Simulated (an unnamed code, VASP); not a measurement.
# How long does r²SCAN take for NbSnSb3?

The system is a crystal of composition NbSnSb3. A relaxation of cell and atoms at the r²SCAN+rVV10 level (10 atoms, 4×4×4 k mesh) needed 3.1 min in the unnamed code, on 4 threads of an Arm Neoverse V1.

Starting cell: 10 atoms, space group R-3, edges of 8.493 Å, angles of 45.6°, 28.46 Å³ per atom. Relaxation of cell and atoms, run with the unnamed code. Settings: plane waves to 500 eV with PAW; a 4×4×4 k mesh; no spin polarisation. r²SCAN+rVV10 took 3.1 min on 4 threads of an Arm Neoverse V1. Result: relaxed volume 29.02 Å³/atom, no gap.

The cell is the same as at the start above. Single point with forces and stress, run with VASP 6.6.1. Settings: plane waves to 500 eV with PAW (Nb_sv, Sb, Sn_d); a 4×4×4 k mesh; no spin polarisation; PBEsol. Result: no gap, pressure 0.0 GPa, largest force 0.011 eV/Å.

The r²SCAN+rVV10 run was launched with `dft run input.yaml --threads 4 --pin off --max-ram 4608MiB --backend cpu --events-out ev --progress --plain --runs-dir out`.

Each time is the wall time of a single run on a shared host, where other jobs can slow it. The unnamed code was a development build of December 2026, and later builds may differ in speed. The results hold for the settings shown, and need not be converged.
